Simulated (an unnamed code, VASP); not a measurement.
# The cost of calculations on Na3B2PO5F4

The system is a periodic cell of composition Na3B2PO5F4. A run at the r²SCAN level (30 atoms, 3×4×4 k mesh) needed 1.7 min in the unnamed code, on 1 thread of an Intel Xeon 6975P-C (Granite Rapids).

Cell: 30 atoms, space group Ama2, edges of 9.170, 7.074 and 7.074 Å, angles of 57.8°, 90° and 90°, 12.95 Å³ per atom. Single points with forces, stress, populations and field gradients, run with the unnamed code. Settings: a 3×4×4 k mesh; no spin polarisation. Each run used 1 thread of an Intel Xeon 6975P-C (Granite Rapids).

| Method | Basis | Gap (eV) | Pressure (GPa) | Largest force (eV/Å) | Wall time | Notes |
| --- | --- | --- | --- | --- | --- | --- |
| PBE | PAW, 420 eV | 5.40 | 0.0 | 0.197 | 50 s |  |
| r²SCAN | PAW, 500 eV | 6.03 | −3.9 | 0.772 | 1.7 min | also fields on a grid |

No ratio is drawn from the two times, since the runs differ in settings.

The cell is the same as above. Single point with forces, stress and field gradients, run with VASP 6.6.1. Settings: plane waves to 580 eV with PAW (B, F, Na_pv, O, P); a 3×4×4 k mesh; no spin polarisation; r²SCAN on one NVIDIA H100 GPU and 4 MPI ranks on an AMD EPYC 7R13 (Zen 3). Result: gap 6.05 eV, pressure −4.1 GPa, largest force 0.890 eV/Å.

The forces show that the atoms are well away from equilibrium.

The r²SCAN (unnamed code) run was launched with `dft run input.yaml --threads 1 --pin off --max-ram 2560MiB --backend cpu --events-out ev --progress --plain --runs-dir out`.

Each time is the wall time of a single run on a host shared with other jobs, which makes it rough. The unnamed code was a development build of December 2026, and later builds may differ in speed. Gaps are read on the k mesh, which can miss the band edges. The results hold for the settings shown, and need not be converged.
